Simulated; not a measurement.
The cost of calculations on C3H8ClSi

C3H8ClSi (SMILES C[C](C)[SiH2]Cl) has 13 atoms, and is taken here as neutral and with spin multiplicity 2. A run at the r²SCAN-D4/def2-SVP level (118 basis functions) finished in 4.2 s, on 2 threads of an Arm Neoverse V2. Every run below took under ten seconds.

Neighbour distances include: Si–Cl 2.04 Å, Si–C 1.85 Å, C–C 1.49 Å, Si–H 1.46 Å. Single points, computed with an electronic-structure code. Settings: unrestricted. Hardware for each run: 2 threads of an Arm Neoverse V2.

Method     Basis                     Energy (hartree)  Wall time  Notes
r²SCAN-D4  def2-SVP (118 functions)  −868.37767        4.2 s      no search from other starts
HF         STO-3G (41 functions)     −857.09460        0.22 s

No cost ratio is given, since the runs differ in settings.

The r²SCAN-D4/def2-SVP run was launched with:
    dft run input.yaml --threads 2 --pin off --max-ram 4350MiB --events-out events.jsonl --progress --plain --runs-dir runs

Times are wall-clock times, each measured once on a shared host, where other jobs can slow it. The times of the program are those of a development build of December 2026. Unless noted, its times include a search for a lower state from other starts. The results hold for the settings shown, and need not be converged.
